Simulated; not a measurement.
# Timings for CHAlBF: r²SCAN and PBE0

CHAlBF has 5 atoms, and is taken here as neutral and with spin multiplicity 3, which need not be its ground state. A run at the PBE0/def2-TZVPD level (166 basis functions) needed 25 s, on 1 thread of an AMD EPYC (Zen 3). Every run below took under a minute.

Neighbour distances: Al–C 1.97 Å, B–F 1.29 Å, B–C 1.38 Å, C–H 1.09 Å. Single point, run with an electronic-structure code. Settings: def2-TZVPD (166 functions); unrestricted. PBE0 took 25 s on 1 thread of an AMD EPYC (Zen 3). Result: energy −405.52111 hartree.

Another geometry was used too. Neighbour distances: Al–C 1.98 Å, B–F 1.30 Å, B–C 1.39 Å, C–H 1.09 Å. Single point, computed with an electronic-structure code. Settings: def2-SVP (65 functions); unrestricted; no search from other starts. r²SCAN-D4 took 7.3 s on 1 thread of an AMD EPYC (Zen 3). Result: energy −405.42448 hartree.

The PBE0/def2-TZVPD run was launched with `dft run input.yaml --threads 1 --pin off --max-ram 2610MiB --events-out events.jsonl --progress --plain --runs-dir runs`.

Times are wall-clock times, each measured once on a shared host, where other jobs can slow it. The times of the program are those of a development build of December 2026. Unless noted, its times include a search for a lower state from other starts. Results belong to these settings; their convergence is not shown here.
